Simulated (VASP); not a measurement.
# Sn4Ge3Te: results and run times by method

The system is a crystal of composition Sn4Ge3Te. A run at the r²SCAN level (8 atoms, 6×6×6 k mesh) needed 18 min in VASP, with 1 MPI rank on an AMD EPYC (Zen 5).

Cell: 8 atoms, space group P-43m, edges of 6.463 Å, angles of 90°, 33.74 Å³ per atom. Single points with forces and stress, run with VASP 6.6.1. Settings: a 6×6×6 k mesh; no spin polarisation.

| Method | Basis | Gap (eV) | Pressure (GPa) | Largest force (eV/Å) | Wall time | Hardware |
| --- | --- | --- | --- | --- | --- | --- |
| PBE | PAW (Ge_d, Sn_d, Te), 500 eV | none | −0.1 | 0.001 | 3.8 min | 1 MPI rank, Intel Xeon |
| r²SCAN | PAW (Ge_d, Sn_d, Te), 550 eV | none | −1.5 | 0.010 | 18 min | 1 MPI rank, AMD EPYC (Zen 5) |

No ratio is drawn from the two times, since the runs differ in hardware and settings. The time of r²SCAN includes a first step with PBE, which took 4.6 min.

Each step of the r²SCAN run was launched with `mpirun -np 1 vasp_std > vasp.out`.

Times are wall-clock times, each measured once on a shared host, where other jobs can slow it. Results belong to these settings; their convergence is not shown here.
